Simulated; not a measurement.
# C5H13O2 at 7 levels of theory: results, times and hardware

C5H13O2 has 20 atoms, and is taken here with a charge of +1 and with spin multiplicity 1. A run at the B2PLYP/def2-TZVPP level needed 20 s, on 8 threads of an AMD EPYC (Zen 3). Every run below took under a minute.

Neighbour distances: C–O 1.24 to 1.51 Å, C–C 1.46 to 1.50 Å, O–H 0.96 Å, C–H 1.09 to 1.10 Å. No bond of normal length joins C5H11O and H2O, which come within 2.54 Å. Single points, computed with an electronic-structure code. Settings: def2-TZVPP. Each run used 8 threads of an AMD EPYC (Zen 3).

| Method | Energy (hartree) | Wall time | Notes |
| --- | --- | --- | --- |
| LDA | −345.72176 | 3.8 s |  |
| PBE-D4 | −348.25875 | 9.9 s |  |
| r²SCAN-D4 | −348.49204 | 16 s |  |
| B3LYP-D4 | −348.72117 | 9.9 s |  |
| PBE0-D4 | −348.29031 | 7.5 s |  |
| ωB97M-V | −348.52353 | 22 s |  |
| B2PLYP | −348.39848 | 20 s | 7 frozen orbitals |

On like hardware and at like settings, r²SCAN-D4 took about 1.6 times as long as PBE-D4, ωB97M-V about 2.2 times and B2PLYP about 2.1 times.

The B2PLYP run was launched with `dft run input.yaml --threads 8 --pin off --max-ram 22528MiB --backend cpu --events-out ev --progress --plain --runs-dir out`.

Times are wall-clock times, each measured once on a host shared with other jobs, which makes it rough. The program was a development build of December 2026, and later builds may differ in speed. Unless noted, its times include a search for a lower state from other starts. The results hold for the settings shown, and need not be converged.
